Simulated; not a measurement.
# The cost of calculations on C2H8AlFOSi

C2H8AlFOSi (SMILES [CH3][Al]([OH])[CH](F)[SiH3]) has 14 atoms, and is taken here as neutral and with spin multiplicity 1. A geometry optimisation at the B3LYP-D4/6-31G level (78 basis functions) finished in 65 s, on 1 thread of an Arm Neoverse V2. Every run below took under five minutes.

Neighbour distances at the start include: Al–O 1.85 Å, Si–C 1.88 Å, Al–C 2.01 to 2.05 Å, C–F 1.38 Å. Geometry optimisations, computed with an electronic-structure code.

| Method | Basis | Energy (hartree) | Dipole (D) | Wall time | Hardware | Notes |
| --- | --- | --- | --- | --- | --- | --- |
| PBE | STO-3G (46 functions) | −777.74344 | 1.40 | 66 s | 1 thread, Arm Neoverse V1 | no search from other starts |
| B3LYP-D4 | 6-31G (78 functions) | −787.97141 | 1.57 | 65 s | 1 thread, Arm Neoverse V2 |  |

No cost ratio is given, since the runs differ in hardware and settings.

The B3LYP-D4/6-31G run was launched with `dft run input.yaml --threads 1 --pin off --max-ram 2048MiB --backend cpu --events-out ev --progress --plain --runs-dir out`.

Each time is the wall time of a single run on a shared host, where other jobs can slow it. The times of the program are those of a development build of December 2026. Unless noted, its times include a search for a lower state from other starts. Results belong to these settings; their convergence is not shown here.
